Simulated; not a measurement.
# How long does HSE06 take for Al32O48F?

The system is a supercell of composition Al32O48F. A run at the HSE06 level (81 atoms, 1×1×1 k mesh) needed 33 s, on one NVIDIA H100 GPU and 5 threads of an AMD EPYC 7R13 (Zen 3), building on an earlier run.

Cell: 81 atoms, edges of 10.361 Å, angles of 55.3°, 8.65 Å³ per atom. Single points with forces, computed with an electronic-structure code. Settings: a 1×1×1 k mesh; spin-polarised; total moment held. Each run used one NVIDIA H100 GPU and 5 threads of an AMD EPYC 7R13 (Zen 3).
- PBE (plane waves to 420 eV with PAW (an earlier set); started from an earlier run): 3.7 s; gap 1.34 eV, largest force 0.005 eV/Å, net moment 1.00 μB
- r²SCAN (plane waves to 500 eV with PAW (an earlier set)): 7.4 s; gap 2.13 eV, largest force 0.339 eV/Å, net moment 1.00 μB
- HSE06 (plane waves to 420 eV with PAW (an earlier set); started from an earlier run; also populations, field gradients and analysis of states): 33 s; gap 3.55 eV, largest force 0.583 eV/Å, net moment 1.00 μB

No ratio to PBE is drawn for r²SCAN or HSE06, since the runs differ in settings. From PBE to HSE06 the gap goes from 1.34 to 3.55 eV.

Each time is the wall time of a single run on a shared host, where other jobs can slow it. Other jobs may have used the GPU too. The program was a development build of December 2026, and later builds may differ in speed. With spin, its times can include a search for a lower state. Gaps lie between the cell's highest filled and lowest empty level on the k mesh. The 1×1×1 mesh is coarse, and a denser one would cost more. Results belong to these settings; their convergence is not shown here.
